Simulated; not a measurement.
# The cost of calculations on C2H5AlBrF

C2H5AlBrF (SMILES C[CH2][Al]([F])[Br]) has 10 atoms, and is taken here as neutral and with spin multiplicity 1. A run at the CCSD(T)/def2-TZVPP level (253 basis functions) took 4.0 min, on 4 threads of an Arm Neoverse V2. Every run below took under five minutes.

Neighbour distances include: Al–Br 2.25 Å, Al–F 1.65 Å, Al–C 1.94 Å, C–C 1.53 Å. Single points, computed with an electronic-structure code. Each run used 4 threads of an Arm Neoverse V2.

| Method | Basis | Energy (hartree) | Correlation energy (hartree) | HOMO–LUMO gap (eV) | Dipole (D) | Wall time | Notes |
| --- | --- | --- | --- | --- | --- | --- | --- |
| LDA | def2-TZVPP (253 functions) | −2989.88748 | – | 5.46 | – | 1.4 s |  |
| BLYP-D4 | def2-TZVPP (253 functions) | −2995.87902 | – | 5.56 | – | 2.4 s |  |
| B97M-V | def2-TZVPP (253 functions) | −2995.33594 | – | 6.11 | – | 10 s |  |
| r²SCAN-D4 | def2-TZVPP (253 functions) | −2995.76145 | – | 6.17 | 2.21 | 5.5 s | also forces |
| HSE06-D4 | def2-TZVPP (253 functions) | −2995.27913 | – | 6.85 | – | 3.7 s |  |
| PBE0-D4 | def2-TZVPP (253 functions) | −2995.29014 | – | 7.62 | – | 3.2 s |  |
| r²SCANh-D4 | def2-TZVPP (253 functions) | −2995.75148 | – | 6.90 | – | 6.0 s |  |
| B2PLYP | def2-TZVPP (253 functions) | −2995.26522 | – | – | – | 6.5 s | 17 frozen orbitals |
| MP2 | def2-QZVPP (480 functions) | −2994.05201 | −1.32095 | – | – | 25 s | 17 frozen orbitals |
| RPA@PBE | def2-TZVPP (253 functions) | −2994.10557 | −1.49819 | – | – | 6.5 s | 17 frozen orbitals |
| CCSD(T) | def2-TZVPP (253 functions) | −2993.68145 | −1.01556 | – | – | 4.0 min | 17 frozen orbitals |

At the same numerical settings on the same kind of machine, B2PLYP/def2-TZVPP took about 4.5 times as long as LDA/def2-TZVPP, RPA@PBE/def2-TZVPP about 4.5 times and CCSD(T)/def2-TZVPP about 160 times. No ratio to LDA/def2-TZVPP is drawn for r²SCAN-D4/def2-TZVPP or MP2/def2-QZVPP, since the runs differ in settings.

The CCSD(T)/def2-TZVPP run was launched with `dft run in.yaml --threads 4 --pin off --events-out ev --progress --plain --max-ram 10444MiB`.

Times are wall-clock times, each measured once on a shared host, where other jobs can slow it. The program was a development build of December 2026, and later builds may differ in speed. Unless noted, its times include a search for a lower state from other starts. The results hold for the settings shown, and need not be converged.
